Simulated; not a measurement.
# Hf2H at 2 levels of theory: results, times and hardware

The system is a crystal of composition Hf2H. A run at the r²SCAN level (6 atoms, 8×8×8 k mesh) took 27 s, on 1 thread of an Intel Xeon at 2.7 GHz. Every run below took under five minutes.

Cell: 6 atoms, space group Pn-3m, edges of 4.587 Å, angles of 90°, 16.08 Å³ per atom. Single points with forces and stress, computed with an electronic-structure code. Settings: an 8×8×8 k mesh; no spin polarisation. Each run used 1 thread of an Intel Xeon at 2.7 GHz.
- PBE (plane waves to 420 eV with PAW; also bands on a path, DOS, Bader charges, populations and fields on a grid): 86 s; no gap, pressure 0.0 GPa
- r²SCAN (plane waves to 500 eV with PAW): 27 s; no gap, pressure −1.2 GPa

No ratio is drawn from the two times, since the runs differ in settings.

The r²SCAN run was launched with `dft run input.yaml --threads 1 --pin off --max-ram 2560MiB --backend cpu --events-out ev --progress --plain --runs-dir out`.

Times are wall-clock times, each measured once on a host shared with other jobs, which makes it rough. The times of the program are those of a development build of December 2026. The results hold for the settings shown, and need not be converged.
